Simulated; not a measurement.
# Timings for BaHf2O5: PBE, HSE06 and more

The system is a crystal of composition BaHf2O5. A run at the HSE06 level (8 atoms, 4×4×4 k mesh) needed 16 min, on 1 thread of an Intel Xeon 6975P-C (Granite Rapids).

Cell: 8 atoms, space group Cmmm, edges of 6.998, 6.998 and 4.113 Å, angles of 90°, 90° and 145.1°, 14.41 Å³ per atom. Single points, computed with an electronic-structure code. Settings: no spin polarisation. Each one ran with 1 thread of an Intel Xeon 6975P-C (Granite Rapids).

| Method | Basis | k mesh | Gap (eV) | Pressure (GPa) | Largest force (eV/Å) | Wall time | Notes |
| --- | --- | --- | --- | --- | --- | --- | --- |
| PBE | PAW, 420 eV | 6×6×6 | 3.28 | – | – | 31 s | started from an earlier run; also bands on a path |
| r²SCAN | PAW, 500 eV | 6×6×6 | 3.79 | −3.8 | 0.086 | 21 s | also forces and stress |
| HSE06 | PAW, 420 eV | 4×4×4 | 4.84 | −3.9 | 0.142 | 16 min | also forces, stress, bands on a path, DOS, populations and fields on a grid |

No ratio to PBE is drawn for r²SCAN or HSE06, since the runs differ in settings.

The HSE06 run was launched with `dft run input.yaml --threads 1 --pin off --max-ram 2560MiB --backend cpu --events-out ev --progress --plain --runs-dir out`.

Times are wall-clock times, each measured once on a shared host, where other jobs can slow it. The program was a development build of December 2026, and later builds may differ in speed. Gaps are read on the k mesh, which can miss the band edges. Results belong to these settings; their convergence is not shown here.
